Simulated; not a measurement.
The cost of calculations on BaBi3

The system is a crystal of composition BaBi3. A relaxation of cell and atoms at the r²SCAN level (4 atoms, 10×10×10 k mesh) took 72 s, on 1 thread of an Intel Xeon Platinum 8375C (Ice Lake). Every run below took under five minutes.

Starting cell: 4 atoms, space group Pm-3m, edges of 5.152 Å, angles of 90°, 34.20 Å³ per atom. Relaxations of cell and atoms, computed with an electronic-structure code. Settings: a 10×10×10 k mesh; no spin polarisation.

Method      Basis        Relaxed volume (Å³/atom)  Gap (eV)  Wall time  Hardware                                        Notes
PBE-D3(BJ)  PAW, 420 eV  32.69                     none      74 s       1 thread, Arm Neoverse V1                       also fields on a grid
r²SCAN      PAW, 500 eV  34.05                     none      72 s       1 thread, Intel Xeon Platinum 8375C (Ice Lake)

No ratio is drawn from the two times, since the runs differ in hardware and settings.

The r²SCAN run was launched with:
    dft run input.yaml --threads 1 --pin off --max-ram 2560MiB --backend cpu --events-out ev --progress --plain --runs-dir out

Each time is the wall time of a single run on a shared host, where other jobs can slow it. The program was a development build of December 2026, and later builds may differ in speed. Results belong to these settings; their convergence is not shown here.
